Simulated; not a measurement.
# C4H4BN at 3 levels of theory: results, times and hardware

C4H4BN (SMILES BC#CCC#N) has 10 atoms, and is taken here as neutral and with spin multiplicity 1. A run at the CCSD(T)/def2-SVP level (104 basis functions) took 5.4 s, on 2 threads of an Intel Xeon 6975P-C (Granite Rapids). Every run below took under ten seconds.

Neighbour distances include: C–N 1.16 Å, C–C 1.22 to 1.47 Å, B–C 1.51 Å, C–H 1.11 Å. Single points, computed with an electronic-structure code. Each run used 2 threads of an Intel Xeon 6975P-C (Granite Rapids).

| Method | Basis | Energy (hartree) | Correlation energy (hartree) | Wall time | Notes |
| --- | --- | --- | --- | --- | --- |
| MP2 | def2-TZVPP (242 functions) | −233.83209 | −0.89199 | 4.5 s | 6 frozen orbitals |
| CCSD(T) | def2-SVP (104 functions) | −233.48506 | −0.80838 | 5.4 s | 6 frozen orbitals |

No ratio is drawn from the two times, since the runs differ in settings.

Another geometry was used too. Neighbour distances include: C–N 1.14 Å, C–C 1.21 to 1.45 Å, B–C 1.50 Å, C–H 1.10 Å. Single point, run with an electronic-structure code. Settings: def2-SVP (104 functions); no search from other starts. r²SCAN-D4 took 1.1 s on 2 threads of an Intel Xeon 6975P-C (Granite Rapids). Result: energy −234.00274 hartree, HOMO–LUMO gap 3.94 eV.

The CCSD(T)/def2-SVP run was launched with `dft run input.yaml --threads 2 --pin off --max-ram 5220MiB --events-out events.jsonl --progress --plain --runs-dir runs`.

Times are wall-clock times, each measured once on a shared host, where other jobs can slow it. The program was a development build of December 2026, and later builds may differ in speed. Unless noted, its times include a search for a lower state from other starts. Results belong to these settings; their convergence is not shown here.
